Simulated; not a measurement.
# GeSiH3Cl2F: results and run times by method

GeSiH3Cl2F (SMILES [F][GeH2][SiH](Cl)Cl) has 8 atoms, and is taken here as neutral and with spin multiplicity 1. A run at the r²SCAN-D4/def2-SVP level (115 basis functions) finished in 2.8 s, on 2 threads of an Intel Xeon Platinum 8259CL (Cascade Lake). Every run below took under ten seconds.

Neighbour distances include: Ge–Si 2.36 Å, Ge–F 1.76 Å, Si–Cl 2.00 Å, Ge–H 1.51 Å. Single points, run with an electronic-structure code. Hardware for each run: 2 threads of an Intel Xeon Platinum 8259CL (Cascade Lake).
- r²SCAN-D4 (def2-SVP, 115 functions; no search from other starts): 2.8 s; energy −3387.81790 hartree, HOMO–LUMO gap 5.73 eV
- HF (STO-3G, 53 functions): 0.67 s; energy −3346.43448 hartree

No ratio is drawn from the two times, since the runs differ in settings.

The r²SCAN-D4/def2-SVP run was launched with `dft run input.yaml --threads 2 --pin off --max-ram 4350MiB --events-out events.jsonl --progress --plain --runs-dir runs`.

Times are wall-clock times, each measured once on a host shared with other jobs, which makes it rough. The times of the program are those of a development build of December 2026. Unless noted, its times include a search for a lower state from other starts. The results hold for the settings shown, and need not be converged.
